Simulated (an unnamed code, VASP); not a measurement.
# Ga3PN2: results and run times by method

The system is a crystal of composition Ga3PN2. A run at the HSE06 level (6 atoms, 6×6×2 k mesh) took 39 s in the unnamed code, on 4 threads of an Intel Xeon 6975P-C (Granite Rapids).

Cell: 6 atoms, space group P3m1, edges of 3.396, 3.396 and 8.445 Å, angles of 90°, 90° and 120°, 14.06 Å³ per atom. Single points with forces and stress, run with the unnamed code. Settings: no spin polarisation.

| Method | Basis | k mesh | Gap (eV) | Pressure (GPa) | Largest force (eV/Å) | Wall time | Hardware | Notes |
| --- | --- | --- | --- | --- | --- | --- | --- | --- |
| PBE | PAW, 420 eV | 12×12×4 | none | 4.5 | 0.233 | 4.6 s | 4 threads, Intel Xeon 6975P-C (Granite Rapids) | also bands on a path and fields on a grid |
| r²SCAN | PAW, 500 eV | 6×6×2 | none | 0.0 | 0.048 | 7.0 s | 4 threads, Arm Neoverse N1 | also fields on a grid |
| HSE06 | PAW, 420 eV | 6×6×2 | none | 0.2 | 0.114 | 39 s | 4 threads, Intel Xeon 6975P-C (Granite Rapids) | also bands on a path |

No ratio to PBE is drawn for r²SCAN or HSE06, since the runs differ in hardware or settings.

The cell is the same as above. Single points with forces and stress, run with VASP 6.6.1. Settings: plane waves to 520 eV with PAW (Ga_d, N, P); no spin polarisation.

| Method | k mesh | Gap (eV) | Pressure (GPa) | Largest force (eV/Å) | Hardware | Notes |
| --- | --- | --- | --- | --- | --- | --- |
| PBE | 12×12×4 | none | 4.6 | 0.211 | 1 MPI rank, Intel Xeon 6975P-C (Granite Rapids) |  |
| r²SCAN | 12×12×4 | none | 0.4 | 0.081 | 1 MPI rank, Intel Xeon 6975P-C (Granite Rapids) |  |
| HSE06 | 6×6×2 | none | 0.1 | 0.053 | 4 MPI ranks, AMD EPYC 7R43 (Zen 3) | PRECFOCK = Fast |

Starting cell: 6 atoms, space group P3m1, edges of 3.430, 3.430 and 8.563 Å, angles of 90°, 90° and 120°, 14.54 Å³ per atom. Relaxation of cell and atoms, computed with the unnamed code. Settings: plane waves to 500 eV with PAW; a 12×12×4 k mesh; no spin polarisation. r²SCAN took 26 s on 4 threads of an Intel Xeon 6975P-C (Granite Rapids). Result: relaxed volume 14.06 Å³/atom, no gap.

The HSE06 (unnamed code) run was launched with `dft run input.yaml --threads 4 --pin off --max-ram 6451MiB --backend cpu --events-out ev --progress --plain --runs-dir out`.

Each time is the wall time of a single run on a host shared with other jobs, which makes it rough. The times of the unnamed code are those of a development build of December 2026. Results belong to these settings; their convergence is not shown here.
